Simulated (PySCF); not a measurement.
# The cost of calculations on C3H5FGeO

C3H5FGeO (SMILES O=[C]1C[CH](F)[GeH2]1) has 11 atoms, and is taken here as neutral and with spin multiplicity 1. An NMR calculation at the B3LYP/pcSseg-1 level (151 basis functions) needed 17 s in PySCF, on 1 thread of an Arm Neoverse V2.

Neighbour distances include: Ge–C 2.01 to 2.04 Å, C–F 1.37 Å, C–O 1.19 Å, C–C 1.53 to 1.54 Å. NMR calculations, computed with PySCF 2.14.0 (with in-house routines). Settings: pcSseg-1 (151 functions); density fitting. Each run used 1 thread of an Arm Neoverse V2.
- KT3: 20 s; mean C shielding 60.7 ppm, mean H shielding 26.54 ppm, HOMO–LUMO gap 3.13 eV
- PBE: 20 s; mean C shielding 50.2 ppm, mean H shielding 26.26 ppm, HOMO–LUMO gap 2.97 eV
- B3LYP: 17 s; mean C shielding 49.2 ppm, mean H shielding 26.62 ppm, HOMO–LUMO gap 4.89 eV
- B97-2: 16 s; mean C shielding 57.4 ppm, mean H shielding 26.61 ppm, HOMO–LUMO gap 5.01 eV
- PBE0: 18 s; mean C shielding 56.2 ppm, mean H shielding 26.47 ppm, HOMO–LUMO gap 5.33 eV

With matching settings and hardware, PBE0 took about as long as PBE.

Times are wall-clock times, each measured once on a shared host, where other jobs can slow it. Results belong to these settings; their convergence is not shown here.
